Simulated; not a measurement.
# How long does r²SCAN take for NaIn32O48?

The system is a supercell of composition NaIn32O48. A run at the r²SCAN level (81 atoms, 1×1×1 shifted k mesh) took 12 s, on one NVIDIA GB300 GPU and 8 threads of an Arm Neoverse V2. Every run below took under a minute.

Cell: 81 atoms, edges of 10.161 Å, angles of 90°, 12.95 Å³ per atom. Single point with forces, populations and analysis of states, computed with an electronic-structure code. Settings: plane waves to 500 eV with PAW; a 1×1×1 shifted k mesh; spin-polarised; symmetry off. r²SCAN took 12 s on one NVIDIA GB300 GPU and 8 threads of an Arm Neoverse V2. Result: no gap, largest force 0.082 eV/Å.

Starting cell: 81 atoms, edges of 10.161 Å, angles of 90°, 12.95 Å³ per atom. Its atoms' positions may differ from those above. Relaxation of the atoms, run with an electronic-structure code. Further output: populations. Settings: plane waves to 420 eV with PAW; a 1×1×1 shifted k mesh; spin-polarised; symmetry off. PBEsol took 7.3 s on one NVIDIA GB200 GPU and 8 threads of an Arm Neoverse V2. Result: no gap.

The r²SCAN run was launched with `dft run in.yaml --threads 8 --pin off --max-ram 118750MiB --runs-dir r --events-out ev --progress --plain --backend cuda --devices 0,`.

Times are wall-clock times, each measured once on a shared host, where other jobs can slow it. Other jobs may have used the GPU too. The program was a development build of December 2026, and later builds may differ in speed. With spin, its times can include a search for a lower state. The 1×1×1 mesh is coarse, and a denser one would cost more. Some runs may not have reached the lowest state. Results belong to these settings; their convergence is not shown here.
